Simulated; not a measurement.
Timings for Cu2InGaS4: r²SCAN and HSE06

The system is a periodic cell of composition Cu2InGaS4. A run at the HSE06 level (64 atoms, 1×1×1 k mesh) took 35 s, on one NVIDIA GB300 GPU and 8 threads of an Arm Neoverse V2. Every run below took under a minute.

Cell: 64 atoms, edges of 10.760, 10.753 and 10.773 Å, angles of 90°, 19.48 Å³ per atom. Single points with forces, populations and analysis of states, computed with an electronic-structure code. Settings: a 1×1×1 k mesh; no spin polarisation. Hardware for each run: one NVIDIA GB300 GPU and 8 threads of an Arm Neoverse V2.

Method  Basis        Gap (eV)  Largest force (eV/Å)  Wall time
r²SCAN  PAW, 500 eV  0.73      0.392                 5.2 s
HSE06   PAW, 420 eV  1.63      0.696                 35 s

No ratio is drawn from the two times, since the runs differ in settings.

The HSE06 run was launched with:
    dft run in.yaml --threads 8 --pin off --max-ram 118750MiB --runs-dir r --events-out ev --progress --plain --backend cuda --devices 0,

Each time is the wall time of a single run on a host shared with other jobs, which makes it rough. Other jobs may have used the GPU too. The program was a development build of December 2026, and later builds may differ in speed. Gaps are read on the k mesh, which can miss the band edges. The results hold for the settings shown, and need not be converged.
